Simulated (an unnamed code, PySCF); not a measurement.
What CCSD(T) cost for C6H18AlP

C6H18AlP (SMILES [CH3][Al-]([CH3])([CH3])[P+](C)(C)C) has 26 atoms, and is taken here as neutral and with spin multiplicity 1. A run at the CCSD(T)/def2-TZVPP level (522 basis functions) finished in 35 s in the unnamed code, on one NVIDIA H100 GPU and 4 threads of an AMD EPYC 7R13 (Zen 3).

Neighbour distances: Al–P 2.48 Å, C–P 1.82 Å, Al–C 1.99 Å, C–H 1.09 to 1.10 Å. Single points, run with the unnamed code. Each run used one NVIDIA H100 GPU and 4 threads of an AMD EPYC 7R13 (Zen 3).

Method     Basis                        Energy (hartree)  Correlation energy (hartree)  HOMO–LUMO gap (eV)  Dipole (D)  Wall time  Notes
LDA        def2-TZVPP (522 functions)   −818.78618        –                             5.10                –           3.3 s
BLYP-D4    def2-TZVPP (522 functions)   −823.30231        –                             5.07                –           3.3 s
B97M-V     def2-TZVPP (522 functions)   −823.28899        –                             5.57                –           3.7 s
r²SCAN-D4  def2-TZVPP (522 functions)   −823.22420        –                             5.86                5.34        4.0 s      also forces
HSE06-D4   def2-TZVPP (522 functions)   −822.86540        –                             6.40                –           2.3 s
PBE0-D4    def2-TZVPP (522 functions)   −822.89597        –                             7.16                –           2.9 s
ωB97X-V    def2-TZVPP (522 functions)   −823.26697        –                             11.32               –           2.8 s
B2PLYP     def2-TZVPP (522 functions)   −822.93673        –                             –                   –           3.3 s      16 frozen orbitals
MP2        def2-QZVPP (1022 functions)  −821.94812        −1.41924                      –                   –           7.5 s      16 frozen orbitals
RPA@PBE    def2-TZVPP (522 functions)   −822.72592        −2.31064                      –                   –           5.0 s      16 frozen orbitals
CCSD(T)    def2-TZVPP (522 functions)   −821.99274        −1.49259                      –                   –           35 s       16 frozen orbitals

No ratio to LDA/def2-TZVPP is drawn for the higher levels, because of different settings or a GPU on a shared host.

Another geometry was used too. Neighbour distances: Al–P 2.49 Å, C–P 1.83 Å, Al–C 1.99 Å, C–H 1.10 Å. NMR calculations, computed with PySCF 2.14.0 (with in-house routines). Settings: pcSseg-1 (240 functions); density fitting. Each one ran with 1 thread of an Arm Neoverse N1.

Method     Mean C shielding (ppm)  Mean H shielding (ppm)  HOMO–LUMO gap (eV)
PBE        181.0                   31.09                   5.31
CAM-B3LYP  183.9                   31.26                   9.54

With matching settings and hardware, CAM-B3LYP took about as long as PBE.

The CCSD(T)/def2-TZVPP run was launched with:
    dft run in.yaml --threads 4 --pin off --events-out ev --progress --plain --max-ram 46080MiB --backend cuda --devices 0, --max-vram 37GiB

Times are wall-clock times, each measured once on a shared host, where other jobs can slow it. Other jobs may have used the GPU too. The unnamed code was a development build of December 2026, and later builds may differ in speed. Unless noted, its times include a search for a lower state from other starts. The results hold for the settings shown, and need not be converged.
